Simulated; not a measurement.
# Nb4B4 at 8 levels of theory: results, times and hardware

Nb4B4 has 8 atoms, and is taken here as neutral and with spin multiplicity 1. A run at the CCSD(T)/def2-SVP level (180 basis functions) needed 2.2 min, on 4 threads of an AMD EPYC 9R45 (Zen 5), building on an earlier run.

Neighbour distances: Nb–Nb 2.41 to 2.88 Å, Nb–B 2.08 to 2.23 Å, B–B 1.67 Å. Single points, run with an electronic-structure code. Settings: no search from other starts. Hardware for each run: 4 threads of an AMD EPYC 9R45 (Zen 5).

| Method | Basis | Energy (hartree) | Correlation energy (hartree) | HOMO–LUMO gap (eV) | Wall time | Notes |
| --- | --- | --- | --- | --- | --- | --- |
| PBE-D4 | def2-TZVP (284 functions) | −327.20100 | – | 0.65 | 2.5 s | core potential; started from an earlier run |
| r²SCAN-D4 | def2-TZVP (284 functions) | −327.26315 | – | 0.77 | 5.5 s | core potential; started from an earlier run |
| HF | STO-3G (128 functions) | −14961.11908 | – | 6.28 | 2.4 s |  |
| PBE0-D4 | def2-TZVP (284 functions) | −327.00388 | – | 1.98 | 4.2 s | core potential; started from an earlier run |
| B2PLYP | def2-TZVP (284 functions) | −326.77065 | – | – | 7.5 s | 4 frozen orbitals; core potential; started from an earlier run |
| MP2 | def2-TZVP (284 functions) | −326.21285 | −2.43294 | – | 26 s | 4 frozen orbitals; core potential; started from an earlier run |
| RPA@PBE | def2-TZVP (284 functions) | −326.66885 | −3.01918 | – | 7.5 s | 4 frozen orbitals; core potential; started from an earlier run |
| CCSD(T) | def2-SVP (180 functions) | −325.52773 | −1.92168 | – | 2.2 min | 4 frozen orbitals; core potential; started from an earlier run |

No ratio to PBE-D4/def2-TZVP is drawn for the higher levels, because of different settings or a start from an earlier run. The T1 diagnostic reaches 0.058, so coupled cluster is less dependable here than usual.

The CCSD(T)/def2-SVP run was launched with `dft run in.yaml --threads 4 --pin off --events-out ev --progress --plain --max-ram 4787MiB`.

Each time is the wall time of a single run on a host shared with other jobs, which makes it rough. The program was a development build of December 2026, and later builds may differ in speed. Results belong to these settings; their convergence is not shown here.
